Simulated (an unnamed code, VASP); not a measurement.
# Co3Si6 at 2 levels of theory: results, times and hardware

The system is a slab of composition Co3Si6. A relaxation of the atoms at the r²SCAN level (9 atoms, 12×12×1 k mesh) took 55 s in the unnamed code, on 4 threads of an AMD EPYC 9R14 (Zen 4).

Starting cell: 9 atoms, edges of 3.758, 3.758 and 21.671 Å, angles of 90°, 90° and 120°. Relaxation of the atoms, run with the unnamed code. Further output: fields on a grid. Settings: plane waves to 500 eV with PAW (an earlier set); a 12×12×1 k mesh; no spin polarisation. r²SCAN took 55 s on 4 threads of an AMD EPYC 9R14 (Zen 4). Result: no gap.

Another structure of this composition, at the start: 9 atoms, edges of 3.840, 3.840 and 20.720 Å, angles of 90°, 90° and 120°. Relaxation of the atoms, run with VASP 6.6.1. Settings: plane waves to 520 eV with PAW (Co, Si); a 13×13×1 k mesh; no spin polarisation; PBE. Result: no gap.

The r²SCAN run was launched with `dft run input.yaml --threads 4 --pin off --max-ram 10240MiB --backend cpu --events-out ev --progress --plain --runs-dir out`.

Each time is the wall time of a single run on a host shared with other jobs, which makes it rough. The times of the unnamed code are those of a development build of December 2026. Results belong to these settings; their convergence is not shown here.
